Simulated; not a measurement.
# What HF and r²SCAN cost for SnSi2H4F

SnSi2H4F (SMILES F[SiH]=[Sn+][SiH3]) has 8 atoms, and is taken here with a charge of +1 and with spin multiplicity 1. A run at the r²SCAN-D4/def2-SVP level (96 basis functions) needed 6.3 s, on 1 thread of an Arm Neoverse N1. Every run below took under ten seconds.

Neighbour distances: Sn–Si 2.73 to 2.78 Å, Si–F 1.64 Å, Si–H 1.48 to 1.54 Å. Single points, run with an electronic-structure code. Hardware for each run: 1 thread of an Arm Neoverse N1.

| Method | Basis | Energy (hartree) | HOMO–LUMO gap (eV) | Wall time | Notes |
| --- | --- | --- | --- | --- | --- |
| r²SCAN-D4 | def2-SVP (96 functions) | −894.94173 | 1.02 | 6.3 s | no search from other starts; core potential |
| HF | STO-3G (54 functions) | −6634.60549 | – | 1.6 s |  |

No ratio is drawn from the two times, since the runs differ in settings.

The r²SCAN-D4/def2-SVP run was launched with `dft run input.yaml --threads 1 --pin off --max-ram 2610MiB --events-out events.jsonl --progress --plain --runs-dir runs`.

Each time is the wall time of a single run on a host shared with other jobs, which makes it rough. The times of the program are those of a development build of December 2026. Unless noted, its times include a search for a lower state from other starts. The results hold for the settings shown, and need not be converged.
